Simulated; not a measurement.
NiH2S2 at 3 levels of theory: results, times and hardware

NiH2S2 has 5 atoms, and is taken here with a charge of −1 and with spin multiplicity 4, which need not be its ground state. A run at the PBE0-D4/def2-TZVPD level (158 basis functions) finished in 11 s, on 4 threads of an Arm Neoverse V2. Every run below took under a minute.

Neighbour distances: Ni–S 2.14 Å, S–H 1.35 Å. Single points, run with an electronic-structure code. Settings: def2-TZVPD (158 functions); unrestricted; no search from other starts. Hardware for each run: 4 threads of an Arm Neoverse V2.

Method     Energy (hartree)  Wall time  Notes
PBE-D4     −2305.41599       7.0 s      started from an earlier run
r²SCAN-D4  −2305.92230       12 s       started from an earlier run
PBE0-D4    −2305.46438       11 s

No ratio to PBE-D4 is drawn for r²SCAN-D4 or PBE0-D4, because of different settings or a start from an earlier run. The highest filled level lies above zero in at least one run, where the extra charge is then held only by the finite basis.

The PBE0-D4 run was launched with:
    dft run in.yaml --threads 4 --pin off --events-out ev --progress --plain --max-ram 3916MiB

Times are wall-clock times, each measured once on a host shared with other jobs, which makes it rough. The program was a development build of December 2026, and later builds may differ in speed. The results hold for the settings shown, and need not be converged.
